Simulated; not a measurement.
# The cost of calculations on CHBFOZn

CHBFOZn has 6 atoms, and is taken here as neutral and with spin multiplicity 2. A run at the r²SCAN-D4/def2-SVP level (92 basis functions) needed 1.7 s, on 2 threads of an Intel Xeon 6975P-C (Granite Rapids).

Neighbour distances include: Zn–O 2.24 Å, C–O 1.19 Å, B–F 1.35 Å, B–C 1.45 Å. Single points, computed with an electronic-structure code. Settings: unrestricted. Hardware for each run: 2 threads of an Intel Xeon 6975P-C (Granite Rapids).
- r²SCAN-D4 (def2-SVP, 92 functions; no search from other starts): 1.7 s; energy −2017.42145 hartree
- HF (STO-3G, 39 functions): 6.9 s; energy −1991.65435 hartree

No cost ratio is given, since the runs differ in settings. ⟨S²⟩ of the unrestricted determinant reaches 2.81, against 0.75 for a pure spin state.

The r²SCAN-D4/def2-SVP run was launched with `dft run input.yaml --threads 2 --pin off --max-ram 4350MiB --events-out events.jsonl --progress --plain --runs-dir runs`.

Times are wall-clock times, each measured once on a shared host, where other jobs can slow it. The times of the program are those of a development build of December 2026. Unless noted, its times include a search for a lower state from other starts. The results hold for the settings shown, and need not be converged.
